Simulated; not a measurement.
# The cost of calculations on NbSn2

The system is a crystal of composition NbSn2. A relaxation of cell and atoms at the r²SCAN level (3 atoms, 6×6×4 k mesh) needed 78 s, on 1 thread of an Arm Neoverse V2. Every run below took under five minutes.

Starting cell: 3 atoms, space group P6/mmm, edges of 4.098, 4.098 and 4.424 Å, angles of 90°, 90° and 120°, 21.44 Å³ per atom. Relaxations of cell and atoms, run with an electronic-structure code. Settings: a 6×6×4 k mesh; no spin polarisation.

| Method | Basis | Relaxed volume (Å³/atom) | Gap (eV) | Wall time | Hardware |
| --- | --- | --- | --- | --- | --- |
| PBE | PAW, 420 eV | 22.10 | none | 34 s | 1 thread, Arm Neoverse V1 |
| r²SCAN | PAW, 500 eV | 21.65 | none | 78 s | 1 thread, Arm Neoverse V2 |

No ratio is drawn from the two times, since the runs differ in hardware and settings.

The r²SCAN run was launched with `dft run input.yaml --threads 1 --pin off --max-ram 3072MiB --backend cpu --events-out ev --progress --plain --runs-dir out`.

Times are wall-clock times, each measured once on a shared host, where other jobs can slow it. The program was a development build of December 2026, and later builds may differ in speed. The results hold for the settings shown, and need not be converged.
